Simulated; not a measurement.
# Timings for NaLiH: ωB97X-V and CCSD(T)

NaLiH has 3 atoms, and is taken here as neutral and with spin multiplicity 2. A run at the CCSD(T)/def2-TZVPD level (60 basis functions) needed 30 s, on 1 thread of an Arm Neoverse V1.

No bond of normal length joins H, Na and Li, which come within 3.98 Å. Single point with forces, run with an electronic-structure code. Settings: def2-TZVPD (60 functions); unrestricted. CCSD(T) took 30 s on 1 thread of an Arm Neoverse V1. Result: energy −170.00369 hartree, correlation energy −0.21665 hartree.

⟨S²⟩ of the unrestricted determinant reaches 1.60, against 0.75 for a pure spin state. The T1 diagnostic reaches 0.055, so coupled cluster is less dependable here than usual.

Another geometry was used too. No bond of normal length joins Li, H and Na, which come within 2.65 Å. Single point with forces, run with an electronic-structure code. Settings: def2-SVPD (38 functions); unrestricted. ωB97X-V took 18 s on 1 thread of an Intel Xeon Platinum 8488C (Sapphire Rapids). Result: energy −170.20340 hartree, dipole 9.71 D.

The CCSD(T)/def2-TZVPD run was launched with `dft run input.yaml --threads 1 --pin off --max-ram 2560MiB --backend cpu --events-out ev --progress --plain --runs-dir out`.

Times are wall-clock times, each measured once on a host shared with other jobs, which makes it rough. The program was a development build of December 2026, and later builds may differ in speed. Unless noted, its times include a search for a lower state from other starts. The results hold for the settings shown, and need not be converged.
